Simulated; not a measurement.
# The cost of calculations on SnPNH6F

SnPNH6F (SMILES [NH3+][Sn-]([F])[PH3+]) has 10 atoms, and is taken here with a charge of +1 and with spin multiplicity 3, which need not be its ground state. A run at the PBE0/def2-TZVPD level (230 basis functions) needed 28 s, on 2 threads of an Intel Xeon Platinum 8375C (Ice Lake). Every run below took under a minute.

Neighbour distances include: Sn–P 2.85 Å, Sn–F 1.96 Å, Sn–N 2.38 Å, P–H 1.42 Å. Single point, run with an electronic-structure code. Settings: def2-TZVPD (230 functions); unrestricted; core potential. PBE0 took 28 s on 2 threads of an Intel Xeon Platinum 8375C (Ice Lake). Result: energy −713.34191 hartree.

Another geometry was used too. Neighbour distances include: Sn–P 2.82 Å, Sn–F 2.03 Å, Sn–N 2.48 Å, P–H 1.38 to 1.39 Å. Single point, run with an electronic-structure code. Settings: def2-SVP (102 functions); unrestricted; no search from other starts; core potential. r²SCAN-D4 took 5.1 s on 2 threads of an Intel Xeon Platinum 8375C (Ice Lake). Result: energy −713.28056 hartree.

The PBE0/def2-TZVPD run was launched with `dft run input.yaml --threads 2 --pin off --max-ram 4350MiB --events-out events.jsonl --progress --plain --runs-dir runs`.

Times are wall-clock times, each measured once on a shared host, where other jobs can slow it. The times of the program are those of a development build of December 2026. Unless noted, its times include a search for a lower state from other starts. Results belong to these settings; their convergence is not shown here.
